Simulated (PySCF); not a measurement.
# How long does PBE0 take for C9H9ClOSi?

C9H9ClOSi (SMILES Cc1ccc2oc(Cl)c([SiH3])c2c1) has 21 atoms, and is taken here as neutral and with spin multiplicity 1. A run at the PBE0/def2-SVP level (221 basis functions) finished in 22 s in PySCF, on 1 thread of an Arm Neoverse V1. Every run below took under a minute.

Neighbour distances include: C–Cl 1.70 Å, Si–C 1.87 Å, C–O 1.35 to 1.36 Å, C–C 1.36 to 1.50 Å. NMR calculation, run with PySCF 2.14.0 (with in-house routines). Settings: 6-31G* (194 functions); density fitting. B97-2 took 40 s on 1 thread of an Arm Neoverse V1. Result: mean C shielding 85.2 ppm, mean H shielding 27.75 ppm, HOMO–LUMO gap 5.45 eV.

The geometry is the same as above. Single point, computed with PySCF 2.14.0 (with in-house routines). Settings: def2-SVP (221 functions); density fitting. PBE0 took 22 s on 1 thread of an Arm Neoverse V1. Result: energy −1171.98290 hartree, HOMO–LUMO gap 5.68 eV, dipole 1.45 D.

Times are wall-clock times, each measured once on a shared host, where other jobs can slow it. Results belong to these settings; their convergence is not shown here.
